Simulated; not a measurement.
# C3H9AlSi at 8 levels of theory: results, times and hardware

C3H9AlSi (SMILES C=[CH][Al]([CH3])[SiH3]) has 14 atoms, and is taken here as neutral and with spin multiplicity 1. A run at the CCSD(T)/def2-TZVPP level (303 basis functions) finished in 13 min, on 4 threads of an Arm Neoverse V1.

Neighbour distances include: Al–Si 2.47 Å, Al–C 1.95 Å, C–C 1.34 Å, Si–H 1.49 Å. Single points, run with an electronic-structure code. Each run used 4 threads of an Arm Neoverse V1.

| Method | Basis | Energy (hartree) | Correlation energy (hartree) | HOMO–LUMO gap (eV) | Dipole (D) | Wall time | Notes |
| --- | --- | --- | --- | --- | --- | --- | --- |
| PBE-D4 | def2-TZVPP (303 functions) | −651.23670 | – | 3.68 | 1.33 | 3.4 s | also forces |
| r²SCAN-D4 | def2-TZVPP (303 functions) | −651.56052 | – | 4.12 | 1.32 | 6.5 s | also forces |
| PBE0-D4 | def2-TZVPP (303 functions) | −651.30935 | – | 5.58 | – | 4.2 s |  |
| ωB97M-V | def2-TZVPP (303 functions) | −651.57375 | – | 9.29 | 1.37 | 16 s | also forces |
| ωB97X-V | def2-TZVPP (303 functions) | −651.56941 | – | 9.77 | – | 11 s |  |
| B2PLYP | def2-TZVPP (303 functions) | −651.33463 | – | – | – | 8.0 s | 13 frozen orbitals |
| MP2 | def2-QZVPP (581 functions) | −650.50886 | −0.75328 | – | – | 35 s | 13 frozen orbitals |
| CCSD(T) | def2-TZVPP (303 functions) | −650.53909 | −0.80474 | – | – | 13 min | 13 frozen orbitals |

On like hardware and at like settings, r²SCAN-D4/def2-TZVPP took about 1.9 times as long as PBE-D4/def2-TZVPP, and ωB97M-V/def2-TZVPP about 4.8 times. No ratio to PBE-D4/def2-TZVPP is drawn for the other higher levels, since the runs differ in settings.

The CCSD(T)/def2-TZVPP run was launched with `dft run in.yaml --threads 4 --pin off --events-out ev --progress --plain --max-ram 10444MiB`.

Times are wall-clock times, each measured once on a shared host, where other jobs can slow it. The program was a development build of December 2026, and later builds may differ in speed. Unless noted, its times include a search for a lower state from other starts. Results belong to these settings; their convergence is not shown here.
